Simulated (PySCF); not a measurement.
# How long does PBE0 take for C3H3F2O4S?

C3H3F2O4S (SMILES C=C(OC(F)F)S(=O)(=O)[O-]) has 13 atoms, and is taken here with a charge of −1 and with spin multiplicity 1. An NMR calculation at the PBE0/pcSseg-1 level (192 basis functions) took 41 s in PySCF, on 1 thread of an Intel Xeon Platinum 8259CL (Cascade Lake). Every run below took under a minute.

Neighbour distances include: S–O 1.45 to 1.46 Å, C–S 1.83 Å, C–F 1.36 Å, C–O 1.35 to 1.38 Å. NMR calculations with field gradients, run with PySCF 2.14.0 (with in-house routines). Settings: density fitting. Each one ran with 1 thread of an Intel Xeon Platinum 8259CL (Cascade Lake).

| Method | Basis | Mean C shielding (ppm) | Mean H shielding (ppm) | HOMO–LUMO gap (eV) | Wall time | Notes |
| --- | --- | --- | --- | --- | --- | --- |
| revPBE | def2-SVP (159 functions) | 71.7 | 25.65 | 4.85 | 29 s | continuum solvent, acetone; also a triplet excitation |
| PBE0 | pcSseg-1 (192 functions) | 57.8 | 25.51 | 6.96 | 41 s |  |

No cost ratio is given, since the runs differ in settings.

Times are wall-clock times, each measured once on a shared host, where other jobs can slow it. The results hold for the settings shown, and need not be converged.
